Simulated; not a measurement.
# CH6AlO: results and run times by method

CH6AlO has 9 atoms, and is taken here as neutral and with spin multiplicity 2. A run at the PBE0-D4/def2-TZVPD level (174 basis functions) finished in 3.7 s, on 4 threads of an Arm Neoverse V1, building on an earlier run. Every run below took under a minute.

Neighbour distances: Al–O 1.78 Å, C–O 1.38 Å, Al–H 1.63 to 1.65 Å, C–H 1.10 to 1.11 Å. Single points, run with an electronic-structure code. Settings: def2-TZVPD (174 functions); unrestricted; no search from other starts; started from an earlier run. Each one ran with 4 threads of an Arm Neoverse V1.
- PBE-D4: 5.5 s; energy −359.07011 hartree
- r²SCAN-D4: 12 s; energy −359.25451 hartree
- PBE0-D4: 3.7 s; energy −359.08976 hartree

No ratio to PBE-D4 is drawn for r²SCAN-D4 or PBE0-D4, because of a start from an earlier run.

The PBE0-D4 run was launched with `dft run in.yaml --threads 4 --pin off --events-out ev --progress --plain --max-ram 3916MiB`.

Times are wall-clock times, each measured once on a host shared with other jobs, which makes it rough. The times of the program are those of a development build of December 2026. The results hold for the settings shown, and need not be converged.
